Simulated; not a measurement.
How long does B2PLYP take for C2H3Cl3Ge?

C2H3Cl3Ge has 9 atoms, and is taken here with a charge of −1 and with spin multiplicity 2. A run at the B2PLYP/def2-TZVPD level (293 basis functions) needed 81 s, on 4 threads of an Intel Xeon at 2.5 GHz, building on an earlier run. Every run below took under five minutes.

Neighbour distances: Ge–Cl 2.14 to 2.15 Å, Ge–C 1.92 Å, C–C 1.33 Å, C–H 1.09 to 1.10 Å. Single points, computed with an electronic-structure code. Settings: def2-TZVPD (293 functions); unrestricted; no search from other starts. Each run used 4 threads of an Intel Xeon at 2.5 GHz.

Method   Energy (hartree)  Wall time  Notes
PBE-D4   −3534.84489       16 s       started from an earlier run
PBE0-D4  −3535.00761       3.1 min
B2PLYP   −3534.97486       81 s       26 frozen orbitals; started from an earlier run

No ratio to PBE-D4 is drawn for PBE0-D4 or B2PLYP, because of different settings or a start from an earlier run. The highest filled level lies above zero in at least one run, where the extra charge is then held only by the finite basis.

The B2PLYP run was launched with:
    dft run in.yaml --threads 4 --pin off --events-out ev --progress --plain --max-ram 4787MiB

Times are wall-clock times, each measured once on a host shared with other jobs, which makes it rough. The program was a development build of December 2026, and later builds may differ in speed. Results belong to these settings; their convergence is not shown here.
